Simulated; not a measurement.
# CH3MgN at 2 levels of theory: results, times and hardware

CH3MgN (SMILES N=[CH][MgH]) has 6 atoms, and is taken here as neutral and with spin multiplicity 1. A run at the r²SCAN-D4/def2-SVP level (61 basis functions) took 0.83 s, on 2 threads of an Arm Neoverse V2. Every run below took under ten seconds.

Neighbour distances include: Mg–C 2.10 Å, C–N 1.26 Å, Mg–H 1.68 Å, N–H 1.04 Å. Single points, computed with an electronic-structure code. Hardware for each run: 2 threads of an Arm Neoverse V2.
- r²SCAN-D4 (def2-SVP, 61 functions; no search from other starts): 0.83 s; energy −294.43048 hartree
- HF (STO-3G, 22 functions): 0.08 s; energy −289.88184 hartree

No cost ratio is given, since the runs differ in settings.

The r²SCAN-D4/def2-SVP run was launched with `dft run input.yaml --threads 2 --pin off --max-ram 4350MiB --events-out events.jsonl --progress --plain --runs-dir runs`.

Times are wall-clock times, each measured once on a host shared with other jobs, which makes it rough. The program was a development build of December 2026, and later builds may differ in speed. Unless noted, its times include a search for a lower state from other starts. The results hold for the settings shown, and need not be converged.
